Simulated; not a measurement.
# C5H5NS2 at 2 levels of theory: results, times and hardware

C5H5NS2 (SMILES CC(=S)c1cncs1) has 13 atoms, and is taken here as neutral and with spin multiplicity 3, which need not be its ground state. A run at the PBE0/def2-SVPD level (214 basis functions) finished in 11 s, on 4 threads of an Arm Neoverse V2. Every run below took under a minute.

Neighbour distances: C–S 1.65 to 1.75 Å, C–N 1.31 to 1.36 Å, C–C 1.39 to 1.51 Å, C–H 1.09 to 1.10 Å. Single point, run with an electronic-structure code. Settings: def2-SVPD (214 functions); unrestricted. PBE0 took 11 s on 4 threads of an Arm Neoverse V2. Result: energy −1043.61842 hartree.

Another geometry was used too. Neighbour distances: C–S 1.64 to 1.74 Å, C–N 1.29 to 1.34 Å, C–C 1.38 to 1.49 Å, C–H 1.07 to 1.09 Å. Single point, computed with an electronic-structure code. Settings: def2-SVP (145 functions); unrestricted; no search from other starts. r²SCAN-D4 took 4.2 s on 4 threads of an Arm Neoverse V2. Result: energy −1043.97578 hartree.

The PBE0/def2-SVPD run was launched with `dft run input.yaml --threads 4 --pin off --max-ram 7830MiB --events-out events.jsonl --progress --plain --runs-dir runs`.

Each time is the wall time of a single run on a shared host, where other jobs can slow it. The times of the program are those of a development build of December 2026. Unless noted, its times include a search for a lower state from other starts. The results hold for the settings shown, and need not be converged.
